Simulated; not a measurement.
Ca4H4O6 at 3 levels of theory: results, times and hardware

Ca4H4O6 has 14 atoms, and is taken here with a charge of −1 and with spin multiplicity 2. A run at the PBE0-D4/def2-SVP level (200 basis functions) needed 20 s, on 4 threads of an Arm Neoverse V2. Every run below took under five minutes.

Neighbour distances: Ca–Ca 3.14 to 4.29 Å, Ca–O 2.02 to 2.38 Å, O–H 0.96 Å. Single points, run with an electronic-structure code. Settings: def2-SVP (200 functions); unrestricted; no search from other starts. Hardware for each run: 4 threads of an Arm Neoverse V2.

Method   Energy (hartree)  Wall time  Notes
PBE-D4   −3162.69359       12 s       started from an earlier run
B97M-V   −3163.20075       61 s       started from an earlier run
PBE0-D4  −3162.84622       20 s

No ratio to PBE-D4 is drawn for B97M-V or PBE0-D4, because of different settings or a start from an earlier run. The highest filled level lies above zero in at least one run, where the extra charge is then held only by the finite basis.

The PBE0-D4 run was launched with:
    dft run in.yaml --threads 4 --pin off --events-out ev --progress --plain --max-ram 4787MiB

Each time is the wall time of a single run on a shared host, where other jobs can slow it. The program was a development build of December 2026, and later builds may differ in speed. Results belong to these settings; their convergence is not shown here.
